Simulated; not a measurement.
# The cost of calculations on CrNiP

The system is a crystal of composition CrNiP. A run at the r²SCAN level (9 atoms, 4×4×5 k mesh) needed 28 s, on 1 thread of an Arm Neoverse V1. Every run below took under five minutes.

Cell: 9 atoms, space group P-62m, edges of 5.953, 5.953 and 3.505 Å, angles of 90°, 90° and 120°, 11.95 Å³ per atom. Single point with forces, stress and populations, computed with an electronic-structure code. Settings: plane waves to 420 eV with PAW; a 6×6×6 k mesh; spin-polarised. PBE took 1.9 min on 1 thread of an Arm Neoverse V2. Result: no gap, pressure −2.6 GPa, largest force 0.046 eV/Å, net moment 7.79 μB.

Another cell: 9 atoms, space group P-62m, edges of 6.020, 6.020 and 3.605 Å, angles of 90°, 90° and 120°, 12.57 Å³ per atom. Single point with forces and stress, computed with an electronic-structure code. Settings: plane waves to 500 eV with PAW; a 4×4×5 k mesh; no spin polarisation. r²SCAN took 28 s on 1 thread of an Arm Neoverse V1. Result: no gap, pressure −25.2 GPa, largest force 0.903 eV/Å.

The forces show that the atoms are well away from equilibrium.

The r²SCAN run was launched with `dft run input.yaml --threads 1 --pin off --max-ram 2560MiB --backend cpu --events-out ev --progress --plain --runs-dir out`.

Times are wall-clock times, each measured once on a shared host, where other jobs can slow it. The program was a development build of December 2026, and later builds may differ in speed. The results hold for the settings shown, and need not be converged.
